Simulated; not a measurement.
# C6H8OS at 3 levels of theory: results, times and hardware

C6H8OS (SMILES CSC=C(O)C1C=C1) has 16 atoms, and is taken here as neutral and with spin multiplicity 1. A run at the CCSD(T)/def2-SVP level (156 basis functions) finished in 2.1 min, on 2 threads of an Intel Xeon at 2.5 GHz (Skylake/Cascade Lake). Every run below took under five minutes.

Neighbour distances include: C–S 1.76 to 1.83 Å, C–O 1.36 Å, C–C 1.31 to 1.52 Å, O–H 0.98 Å. Single points, run with an electronic-structure code. Hardware for each run: 2 threads of an Intel Xeon at 2.5 GHz (Skylake/Cascade Lake).
- MP2 (def2-TZVPP, 371 functions; 12 frozen orbitals): 51 s; energy −705.64499 hartree, correlation energy −1.38867 hartree
- CCSD(T) (def2-SVP, 156 functions; 12 frozen orbitals): 2.1 min; energy −705.00195 hartree, correlation energy −1.23216 hartree

No cost ratio is given, since the runs differ in settings.

Another geometry was used too. Neighbour distances include: C–S 1.78 to 1.81 Å, C–O 1.36 Å, C–C 1.30 to 1.50 Å, O–H 0.97 Å. Single point, run with an electronic-structure code. Settings: def2-SVP (156 functions); no search from other starts. r²SCAN-D4 took 6.9 s on 2 threads of an Intel Xeon at 2.5 GHz (Skylake/Cascade Lake). Result: energy −706.18603 hartree, HOMO–LUMO gap 3.70 eV.

The CCSD(T)/def2-SVP run was launched with `dft run input.yaml --threads 2 --pin off --max-ram 5220MiB --events-out events.jsonl --progress --plain --runs-dir runs`.

Times are wall-clock times, each measured once on a shared host, where other jobs can slow it. The program was a development build of December 2026, and later builds may differ in speed. Unless noted, its times include a search for a lower state from other starts. Results belong to these settings; their convergence is not shown here.
